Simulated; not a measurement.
# How long does r²SCAN take for CH3GaS?

CH3GaS has 6 atoms, and is taken here with a charge of +1 and with spin multiplicity 2. A run at the r²SCAN-D4/def2-SVP level (79 basis functions) finished in 3.3 s, on 1 thread of an Intel Xeon Platinum 8259CL (Cascade Lake). Every run below took under a minute.

Neighbour distances: C–S 1.61 Å, C–H 1.08 to 1.09 Å. No bond of normal length joins CH2S, Ga and H, which come within 1.92 Å. Single points, computed with an electronic-structure code. Settings: unrestricted. Each one ran with 1 thread of an Intel Xeon Platinum 8259CL (Cascade Lake).
- r²SCAN-D4 (def2-SVP, 79 functions; no search from other starts): 3.3 s; energy −2362.14017 hartree
- HF (STO-3G, 35 functions): 17 s; energy −2333.00111 hartree

No cost ratio is given, since the runs differ in settings. ⟨S²⟩ of the unrestricted determinant reaches 2.33, against 0.75 for a pure spin state.

The r²SCAN-D4/def2-SVP run was launched with `dft run input.yaml --threads 1 --pin off --max-ram 2610MiB --events-out events.jsonl --progress --plain --runs-dir runs`.

Times are wall-clock times, each measured once on a host shared with other jobs, which makes it rough. The times of the program are those of a development build of December 2026. Unless noted, its times include a search for a lower state from other starts. The results hold for the settings shown, and need not be converged.
